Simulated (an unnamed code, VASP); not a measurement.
The cost of calculations on BaSi2

The system is a crystal of composition BaSi2. A run at the HSE06 level (3 atoms, 4×4×3 k mesh) finished in 3.1 min in VASP, with 1 MPI rank on an Intel Xeon Platinum 8488C (Sapphire Rapids).

Cell: 3 atoms, space group P-3m1, edges of 4.062, 4.062 and 5.409 Å, angles of 90°, 90° and 120°, 25.76 Å³ per atom. Single points with forces and stress, run with VASP 6.6.1. Settings: no spin polarisation.

Method  Basis                          k mesh   Gap (eV)  Pressure (GPa)  Largest force (eV/Å)  Wall time  Hardware                                                 Notes
PBE     PAW (Ba_sv_GW, Si_GW), 500 eV  4×4×3    none      −0.4            0.008                 25 s       1 MPI rank, Intel Xeon Platinum 8259CL (Cascade Lake)    also fields on a grid
r²SCAN  PAW (Ba_sv, Si), 520 eV        12×12×8  none      0.0             0.061                 7.2 min    1 MPI rank, AMD EPYC 9R45 (Zen 5)
HF      PAW (Ba_sv, Si), 400 eV        4×4×3    none      4.8             0.386                 4.5 min    1 MPI rank, Intel Xeon Platinum 8488C (Sapphire Rapids)
HSE06   PAW (Ba_sv, Si), 400 eV        4×4×3    none      −0.8            0.013                 3.1 min    1 MPI rank, Intel Xeon Platinum 8488C (Sapphire Rapids)  also fields on a grid
PBE0    PAW (Ba_sv, Si), 400 eV        4×4×3    none      −1.0            0.007                 3.4 min    1 MPI rank, Intel Xeon Platinum 8488C (Sapphire Rapids)

On like hardware and at like settings, PBE0 took about 0.75 times as long as HF. A ratio under one can come from fewer iterations or a quieter host. No ratio to HF is drawn for HSE06, since the runs differ in settings. The times of HF, HSE06 and PBE0 include a first step with PBE, which took 5.2 s, 5.5 s and 5.3 s.

The cell is the same as above. Single points with forces and stress, computed with the unnamed code. Settings: no spin polarisation. Each run used 2 threads of an AMD EPYC 9R45 (Zen 5).

Method  Basis        k mesh  Gap (eV)  Pressure (GPa)  Largest force (eV/Å)  Notes
PBE     PAW, 420 eV  8×8×5   none      −0.3            0.087
r²SCAN  PAW, 500 eV  8×8×5   none      −0.4            0.044                 also bands on a path
HSE06   PAW, 420 eV  4×4×3   none      −1.1            0.030                 also fields on a grid

No ratio to PBE is drawn for r²SCAN or HSE06, since the runs differ in settings.

Each step of the HSE06 (VASP) run was launched with:
    mpirun -np 1 vasp_std > vasp.out

Each time is the wall time of a single run on a shared host, where other jobs can slow it. The unnamed code was a development build of December 2026. The results hold for the settings shown, and need not be converged.
